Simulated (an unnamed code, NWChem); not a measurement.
Timings for C3H7NO: PBE and more

C3H7NO has 12 atoms, and is taken here with a charge of +1 and with spin multiplicity 2.

Neighbour distances: C–O 1.19 Å, C–N 1.43 to 1.44 Å, C–H 1.09 to 1.10 Å. Single points, run with the unnamed code. Settings: unrestricted. Hardware for each run: 4 threads of an Intel Xeon at 2.5 GHz (Skylake/Cascade Lake).

Method     Basis                     Energy (hartree)  Wall time  Notes
LDA        def2-TZVPP                −246.18336        8.5 s
PBE-D4     def2-TZVPP                −247.98452        13 s
r²SCAN-D4  def2-TZVPP                −248.14386        19 s
B3LYP-D4   def2-TZVPP                −248.29493        16 s
PBE0-D4    def2-SVP (105 functions)  −247.71866        5.8 s
ωB97M-V    def2-TZVPP                −248.16871        37 s
B2PLYP     def2-TZVPP                −248.07298        25 s       5 frozen orbitals

No ratio to PBE-D4/def2-TZVPP is drawn for the higher levels, because of different settings or searches for a lower state.

Another geometry was used too. Neighbour distances: C–O 1.21 Å, C–N 1.35 to 1.44 Å, C–H 1.09 to 1.11 Å. Single points, run with NWChem 7.3.0. Settings: 6-31G* (84 functions); unrestricted.

Method  Energy (hartree)  Correlation energy (hartree)  Notes
B3LYP   −248.17405        –
MP2     −247.35607        −0.65609                      5 frozen orbitals

⟨S²⟩ of the unrestricted determinant reaches 0.99, against 0.75 for a pure spin state.

The MP2/6-31G* run was launched with:
    nwchem c3h7no.nw > c3h7no.out

Times are wall-clock times, each measured once on a host shared with other jobs, which makes it rough. The times of the unnamed code are those of a development build of December 2026. Unless noted, its times include a search for a lower state from other starts. The results hold for the settings shown, and need not be converged.
